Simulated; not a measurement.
# What PBE and HSE06 cost for TiS2

The system is a crystal of composition TiS2. A run at the HSE06 level (6 atoms, 2×2×4 k mesh) took 31 s, on 4 threads of an Arm Neoverse N1. Every run below took under a minute.

Cell: 6 atoms, space group P4_2/mnm, edges of 5.860, 5.860 and 3.435 Å, angles of 90°, 19.66 Å³ per atom. Single points with forces and stress, run with an electronic-structure code. Settings: no spin polarisation.
- PBE (plane waves to 420 eV with PAW; 4×4×8 mesh; also bands on a path): 3.5 s on 2 threads of an Arm Neoverse V2; no gap, pressure 0.6 GPa, largest force 0.096 eV/Å
- r²SCAN (plane waves to 500 eV with PAW; 4×4×6 mesh): 9.0 s on 4 threads of an Arm Neoverse N1; gap 0.07 eV, pressure 0.0 GPa, largest force 0.005 eV/Å
- HSE06 (plane waves to 420 eV with PAW; 2×2×4 mesh): 31 s on 4 threads of an Arm Neoverse N1; gap 0.51 eV, pressure −0.8 GPa, largest force 0.214 eV/Å

No ratio to PBE is drawn for r²SCAN or HSE06, since the runs differ in hardware and settings.

The HSE06 run was launched with `dft run input.yaml --threads 4 --pin off --max-ram 4608MiB --backend cpu --events-out ev --progress --plain --runs-dir out`.

Each time is the wall time of a single run on a shared host, where other jobs can slow it. The times of the program are those of a development build of December 2026. Gaps are read on the k mesh, which can miss the band edges. The results hold for the settings shown, and need not be converged.
